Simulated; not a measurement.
What HF and r²SCAN cost for C3H8AlBO

C3H8AlBO has 14 atoms, and is taken here as neutral and with spin multiplicity 1. A run at the r²SCAN-D4/def2-SVP level (128 basis functions) needed 1.4 s, on 2 threads of an Intel Xeon 6975P-C (Granite Rapids). Every run below took under ten seconds.

Neighbour distances include: Al–O 1.65 Å, Al–C 2.02 Å, Al–B 2.47 Å, C–O 1.35 Å. Single points, run with an electronic-structure code. Hardware for each run: 2 threads of an Intel Xeon 6975P-C (Granite Rapids).

Method     Basis                     Energy (hartree)  HOMO–LUMO gap (eV)  Wall time  Notes
r²SCAN-D4  def2-SVP (128 functions)  −461.23654        3.19                1.4 s      no search from other starts
HF         STO-3G (42 functions)     −454.09116        –                   0.18 s

No ratio is drawn from the two times, since the runs differ in settings.

The r²SCAN-D4/def2-SVP run was launched with:
    dft run input.yaml --threads 2 --pin off --max-ram 5220MiB --events-out events.jsonl --progress --plain --runs-dir runs

Each time is the wall time of a single run on a host shared with other jobs, which makes it rough. The times of the program are those of a development build of December 2026. Unless noted, its times include a search for a lower state from other starts. The results hold for the settings shown, and need not be converged.
